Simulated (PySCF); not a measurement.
# Timings for C5H9FOS: LC-ωPBE, PBE0 and more

C5H9FOS (SMILES CS(=O)CC1CC1F) has 17 atoms, and is taken here as neutral and with spin multiplicity 1. An NMR calculation at the PBE0/pcSseg-1 level (188 basis functions) took 31 s in PySCF, on 1 thread of an Intel Xeon Platinum 8488C (Sapphire Rapids). Every run below took under a minute.

Neighbour distances include: S–O 1.46 Å, C–S 1.85 to 1.87 Å, C–F 1.37 Å, C–C 1.49 to 1.51 Å. NMR calculations with field gradients, run with PySCF 2.14.0 (with in-house routines). Settings: density fitting. Each run used 1 thread of an Intel Xeon Platinum 8488C (Sapphire Rapids).
- LC-ωPBE (3-21G, 94 functions): 19 s; mean C shielding 177.1 ppm, mean H shielding 31.12 ppm, HOMO–LUMO gap 12.27 eV
- PBE0 (pcSseg-1, 188 functions): 31 s; mean C shielding 144.1 ppm, mean H shielding 29.49 ppm, HOMO–LUMO gap 7.45 eV
- mPW1PW91 (6-31G*, 134 functions): 19 s; mean C shielding 156.2 ppm, mean H shielding 30.29 ppm, HOMO–LUMO gap 7.62 eV

No ratio to LC-ωPBE/3-21G is drawn for PBE0/pcSseg-1 or mPW1PW91/6-31G*, since the runs differ in settings.

Each time is the wall time of a single run on a shared host, where other jobs can slow it. The results hold for the settings shown, and need not be converged.
